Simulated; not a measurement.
# CHBCl at 6 levels of theory: results, times and hardware

CHBCl has 4 atoms, and is taken here with a charge of +1 and with spin multiplicity 1. A run at the CCSD(T)/def2-TZVPP level (118 basis functions) needed 12 s, on 2 threads of an Arm Neoverse V1. Every run below took under a minute.

Neighbour distances: C–Cl 1.65 Å, B–C 1.43 Å, Cl–H 1.33 Å. Single points, run with an electronic-structure code. Settings: def2-TZVPP (118 functions). Each one ran with 2 threads of an Arm Neoverse V1.

| Method | Energy (hartree) | Correlation energy (hartree) | HOMO–LUMO gap (eV) | Wall time | Notes |
| --- | --- | --- | --- | --- | --- |
| PBE-D4 | −522.90715 | – | – | 1.2 s |  |
| r²SCAN-D4 | −523.10029 | – | – | 2.4 s |  |
| B3LYP-D4 | −523.19129 | – | – | 1.1 s |  |
| PBE0-D4 | −522.93152 | – | 2.62 | 1.0 s |  |
| ωB97M-V | −523.11600 | – | – | 5.0 s |  |
| CCSD(T) | −522.55023 | −0.51032 | – | 12 s | 7 frozen orbitals |

At the same numerical settings on the same kind of machine, r²SCAN-D4 took about 2.0 times as long as PBE-D4, ωB97M-V about 4.1 times and CCSD(T) about 9.6 times. The T1 diagnostic reaches 0.061, so coupled cluster is less dependable here than usual.

The CCSD(T) run was launched with `dft run in.yaml --threads 2 --pin off --events-out ev --progress --plain --max-ram 4352MiB`.

Each time is the wall time of a single run on a host shared with other jobs, which makes it rough. The times of the program are those of a development build of December 2026. Unless noted, its times include a search for a lower state from other starts. The results hold for the settings shown, and need not be converged.
